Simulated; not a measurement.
# The cost of calculations on TiSiH3SF3

TiSiH3SF3 has 9 atoms, and is taken here with a charge of +1 and with spin multiplicity 2. A run at the CCSD(T)/def2-SVP level (124 basis functions) took 80 s, on 4 threads of an Arm Neoverse V1, building on an earlier run. Every run below took under five minutes.

Neighbour distances include: Ti–S 2.28 Å, Ti–Si 3.36 Å, Ti–F 1.74 to 1.75 Å, Si–S 2.18 Å. Single points, computed with an electronic-structure code. Settings: unrestricted; no search from other starts. Hardware for each run: 4 threads of an Arm Neoverse V1.

| Method | Basis | Energy (hartree) | Correlation energy (hartree) | Wall time | Notes |
| --- | --- | --- | --- | --- | --- |
| PBE-D4 | def2-TZVP (230 functions) | −1837.76821 | – | 6.0 s | started from an earlier run |
| PBE0-D4 | def2-TZVP (230 functions) | −1837.81056 | – | 14 s |  |
| r²SCAN0-D4 | def2-TZVP (230 functions) | −1838.27029 | – | 19 s | started from an earlier run |
| CCSD(T) | def2-SVP (124 functions) | −1835.41577 | −1.16453 | 80 s | 18 frozen orbitals; started from an earlier run |

No ratio to PBE-D4/def2-TZVP is drawn for PBE0-D4/def2-TZVP, r²SCAN0-D4/def2-TZVP or CCSD(T)/def2-SVP, because of different settings or a start from an earlier run.

The CCSD(T)/def2-SVP run was launched with `dft run in.yaml --threads 4 --pin off --events-out ev --progress --plain --max-ram 4787MiB`.

Times are wall-clock times, each measured once on a shared host, where other jobs can slow it. The program was a development build of December 2026, and later builds may differ in speed. Results belong to these settings; their convergence is not shown here.
